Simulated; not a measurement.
# How long does r²SCAN take for Na2TiTe3?

The system is a crystal of composition Na2TiTe3. A run at the r²SCAN level (6 atoms, 4×6×4 k mesh) needed 95 s, on 1 thread of an Arm Neoverse V1.

Cell: 6 atoms, space group Amm2, edges of 7.415, 4.439 and 7.411 Å, angles of 90°, 111.9° and 90°, 37.72 Å³ per atom. Single points, computed with an electronic-structure code. Settings: a 4×6×4 k mesh; no spin polarisation. Hardware for each run: 1 thread of an Arm Neoverse V1.
- PBE (plane waves to 420 eV with PAW; started from an earlier run; also analysis of states): 63 s; gap 0.90 eV
- r²SCAN (plane waves to 500 eV with PAW; also forces and stress): 95 s; gap 1.09 eV, pressure −0.5 GPa, largest force 0.115 eV/Å

No cost ratio is given, since the runs differ in settings.

The r²SCAN run was launched with `dft run input.yaml --threads 1 --pin off --max-ram 2560MiB --backend cpu --events-out ev --progress --plain --runs-dir out`.

Times are wall-clock times, each measured once on a shared host, where other jobs can slow it. The times of the program are those of a development build of December 2026. Gaps are read on the k mesh, which can miss the band edges. The results hold for the settings shown, and need not be converged.
